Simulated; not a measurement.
# Ti2Cl at 3 levels of theory: results, times and hardware

Ti2Cl has 3 atoms, and is taken here with a charge of +1 and with spin multiplicity 1. A run at the PBE0-D4/def2-TZVP level (127 basis functions) finished in 9.0 s, on 4 threads of an Arm Neoverse V1. Every run below took under a minute.

Neighbour distances: Ti–Ti 2.72 Å, Ti–Cl 2.25 Å. Single points, run with an electronic-structure code. Settings: def2-TZVP (127 functions). Each one ran with 4 threads of an Arm Neoverse V1.
- PBE-D4 (no search from other starts; started from an earlier run): 10 s; energy −2158.17313 hartree, HOMO–LUMO gap 0.05 eV
- r²SCAN-D4 (no search from other starts; started from an earlier run): 9.0 s; energy −2158.68060 hartree, HOMO–LUMO gap 0.40 eV
- PBE0-D4: 9.0 s; energy −2158.20127 hartree, HOMO–LUMO gap 2.55 eV

No ratio to PBE-D4 is drawn for r²SCAN-D4 or PBE0-D4, because of different settings or a start from an earlier run.

The PBE0-D4 run was launched with `dft run in.yaml --threads 4 --pin off --events-out ev --progress --plain --max-ram 3916MiB`.

Times are wall-clock times, each measured once on a shared host, where other jobs can slow it. The program was a development build of December 2026, and later builds may differ in speed. Unless noted, its times include a search for a lower state from other starts. Results belong to these settings; their convergence is not shown here.
